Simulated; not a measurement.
# C2H2N2Si: results and run times by method

C2H2N2Si (SMILES C=[Si]=NC#N) has 7 atoms, and is taken here as neutral and with spin multiplicity 1. A run at the r²SCAN-D4/def2-SVP level (84 basis functions) needed 1.0 s, on 2 threads of an Arm Neoverse V2.

Neighbour distances: Si–N 1.62 Å, Si–C 1.76 Å, C–N 1.15 to 1.30 Å, C–H 1.08 Å. Single points, computed with an electronic-structure code. Hardware for each run: 2 threads of an Arm Neoverse V2.
- r²SCAN-D4 (def2-SVP, 84 functions; no search from other starts): 1.0 s; energy −475.92375 hartree, HOMO–LUMO gap 3.20 eV
- HF (STO-3G, 31 functions): 0.10 s; energy −468.83064 hartree

No cost ratio is given, since the runs differ in settings.

The r²SCAN-D4/def2-SVP run was launched with `dft run input.yaml --threads 2 --pin off --max-ram 5220MiB --events-out events.jsonl --progress --plain --runs-dir runs`.

Times are wall-clock times, each measured once on a host shared with other jobs, which makes it rough. The times of the program are those of a development build of December 2026. Unless noted, its times include a search for a lower state from other starts. The results hold for the settings shown, and need not be converged.
